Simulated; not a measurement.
# How long does HSE06 take for B63GeN64?

The system is a supercell of composition B63GeN64 with a charge of −1 per cell. A run at the HSE06 level (128 atoms, 1×1×1 shifted k mesh) needed 19 s, on one NVIDIA H100 GPU and 4 threads of an AMD EPYC 7R13 (Zen 3), building on an earlier run. Every run below took under a minute.

Cell: 128 atoms, edges of 9.953, 9.953 and 12.991 Å, angles of 90°, 90° and 120°, 8.71 Å³ per atom. Single points with forces, run with an electronic-structure code. Settings: no spin polarisation. Each run used one NVIDIA H100 GPU and 4 threads of an AMD EPYC 7R13 (Zen 3).

| Method | Basis | k mesh | Gap (eV) | Largest force (eV/Å) | Wall time | Notes |
| --- | --- | --- | --- | --- | --- | --- |
| PBE | PAW (an earlier set), 420 eV | 2×2×2 shifted | 2.46 | 0.082 | 11 s | started from an earlier run; also populations and analysis of states |
| r²SCAN | PAW (an earlier set), 500 eV | 1×1×1 shifted | 2.94 | 0.510 | 2.9 s |  |
| HSE06 | PAW (an earlier set), 420 eV | 1×1×1 shifted | 3.58 | 0.549 | 19 s | started from an earlier run; also populations and analysis of states |

No ratio to PBE is drawn for r²SCAN or HSE06, since the runs differ in settings.

Each time is the wall time of a single run on a shared host, where other jobs can slow it. Other jobs may have used the GPU too. The times of the program are those of a development build of December 2026. Gaps lie between the cell's highest filled and lowest empty level on the k mesh. The 1×1×1 mesh is coarse, and a denser one would cost more. Results belong to these settings; their convergence is not shown here.
